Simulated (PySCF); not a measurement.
# Timings for CH6GeN2: HF, CCSD(T) and more

CH6GeN2 (SMILES N=[CH][GeH2][NH2]) has 10 atoms, and is taken here as neutral and with spin multiplicity 1. A run at the CCSD(T)/6-31G* level (86 basis functions) finished in 45 s in PySCF, on 1 thread of an Intel Xeon at 2.5 GHz (Skylake/Cascade Lake).

Neighbour distances include: Ge–N 1.81 Å, Ge–C 1.99 Å, C–N 1.25 Å, Ge–H 1.49 to 1.50 Å. Single points, computed with PySCF 2.14.0. Each one ran with 1 thread of an Intel Xeon at 2.5 GHz (Skylake/Cascade Lake).

| Method | Basis | Energy (hartree) | Correlation energy (hartree) | HOMO–LUMO gap (eV) | Dipole (D) | Wall time | Notes |
| --- | --- | --- | --- | --- | --- | --- | --- |
| HF | def2-SVP (104 functions) | −2225.22035 | – | 13.57 | 2.98 | 29 s | also forces |
| B3LYP | 6-31G* (86 functions) | −2227.93740 | – | 5.73 | 2.88 | 72 s | also forces |
| PBE0 | def2-SVP (104 functions) | −2227.37656 | – | 6.05 | 2.78 | 74 s | also forces |
| MP2 | def2-TZVP (177 functions) | −2226.48125 | −0.81859 | – | – | 5.3 min | 12 frozen orbitals; also forces |
| CCSD(T) | 6-31G* (86 functions) | −2226.02984 | −0.73725 | – | – | 45 s | 12 frozen orbitals |

With matching settings and hardware, PBE0/def2-SVP took about 2.5 times as long as HF/def2-SVP. No ratio to HF/def2-SVP is drawn for B3LYP/6-31G*, MP2/def2-TZVP or CCSD(T)/6-31G*, since the runs differ in settings.

The CCSD(T)/6-31G* run was launched with `OMP_NUM_THREADS=1 python calc.py`.

Each time is the wall time of a single run on a shared host, where other jobs can slow it. The results hold for the settings shown, and need not be converged.
